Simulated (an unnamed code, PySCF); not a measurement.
The cost of calculations on HfSiN4H10

HfSiN4H10 has 16 atoms, and is taken here as neutral and with spin multiplicity 1.

Neighbour distances include: Hf–Si 3.34 Å, Hf–N 2.04 to 2.07 Å, Si–N 1.73 Å, Si–H 1.50 Å. Single points, computed with the unnamed code. Settings: def2-TZVPP; core potential.

Method     Energy (hartree)  Dipole (D)  Wall time  Hardware                                            Notes
LDA        −559.71185        1.41        0.93 s     8 threads, AMD EPYC 9R45 (Zen 5)                    also forces
PBE-D4     −562.44268        1.45        1.2 s      8 threads, AMD EPYC 9R45 (Zen 5)                    also forces
B97M-V     −562.73463        1.58        3.7 s      8 threads, AMD EPYC 9R45 (Zen 5)                    also forces
r²SCAN-D4  −562.71557        1.43        2.0 s      8 threads, AMD EPYC 9R45 (Zen 5)                    also forces
B3LYP-D4   −562.90951        1.37        2.2 s      8 threads, AMD EPYC 9R45 (Zen 5)                    also forces
PBE0-D4    −562.45031        1.38        2.2 s      8 threads, AMD EPYC 9R45 (Zen 5)                    also forces
ωB97M-V    −562.64115        1.37        4.8 s      8 threads, AMD EPYC 9R45 (Zen 5)                    also forces
B2PLYP     −562.44067        –           2.8 s      8 threads, AMD EPYC 9R45 (Zen 5)
MP2        −561.66128        –           1.9 s      8 threads, AMD EPYC 9R45 (Zen 5)
CCSD(T)    −561.75726        –           13 s       1 × NVIDIA H100 + 2 threads, AMD EPYC 7R13 (Zen 3)

With matching settings and hardware, r²SCAN-D4 took about 1.6 times as long as PBE-D4, and ωB97M-V about 3.9 times. No ratio to PBE-D4 is drawn for B2PLYP, MP2 or CCSD(T), since the runs differ in hardware or settings.

Another geometry was used too. Neighbour distances include: Hf–Si 3.35 Å, Hf–N 2.04 to 2.07 Å, Si–N 1.73 Å, Si–H 1.50 Å. Single points, run with PySCF 2.14.0. Settings: density fitting; core potential. Each one ran with 4 threads of an Intel Xeon 6975P-C (Granite Rapids).

Method     Basis                       Energy (hartree)  Correlation energy (hartree)  HOMO–LUMO gap (eV)  Dipole (D)  Notes
PBE-D4     def2-TZVPP (362 functions)  −562.44282        –                             4.70                1.46
r²SCAN-D4  def2-TZVPP (362 functions)  −562.71576        –                             5.38                1.44
PBE0-D4    def2-TZVPP (362 functions)  −562.45041        –                             6.80                1.39
B2PLYP     def2-TZVPP (362 functions)  −562.44068        –                             –                   –           9 frozen orbitals
MP2        def2-TZVPP (362 functions)  −561.66108        −1.32393                      –                   –           9 frozen orbitals
CCSD(T)    def2-SVP (156 functions)    −561.05499        −1.11383                      –                   –           9 frozen orbitals

The CCSD(T)/def2-SVP run was launched with:
    python input.py

Each time is the wall time of a single run on a host shared with other jobs, which makes it rough. Other jobs may have used the GPU too. The times of the unnamed code are those of a development build of December 2026. Unless noted, its times include a search for a lower state from other starts. The results hold for the settings shown, and need not be converged.
